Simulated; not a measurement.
The cost of calculations on CH4Se2

CH4Se2 has 7 atoms, and is taken here as neutral and with spin multiplicity 1. A run at the r²SCAN-D4/def2-SVP level (98 basis functions) needed 1.8 s, on 2 threads of an Arm Neoverse V1. Every run below took under ten seconds.

Neighbour distances: Se–Se 2.46 Å, C–Se 1.70 Å, Se–H 1.45 Å, C–H 1.08 Å. No bond of normal length joins CH2Se2, H and H, which come within 0.79 Å. Single points, computed with an electronic-structure code. Hardware for each run: 2 threads of an Arm Neoverse V1.

Method     Basis                    Energy (hartree)  Wall time  Notes
r²SCAN-D4  def2-SVP (98 functions)  −4842.83871       1.8 s      no search from other starts
HF         STO-3G (45 functions)    −4786.63705       0.28 s

No cost ratio is given, since the runs differ in settings.

The r²SCAN-D4/def2-SVP run was launched with:
    dft run input.yaml --threads 2 --pin off --max-ram 4350MiB --events-out events.jsonl --progress --plain --runs-dir runs

Times are wall-clock times, each measured once on a host shared with other jobs, which makes it rough. The program was a development build of December 2026, and later builds may differ in speed. Unless noted, its times include a search for a lower state from other starts. The results hold for the settings shown, and need not be converged.
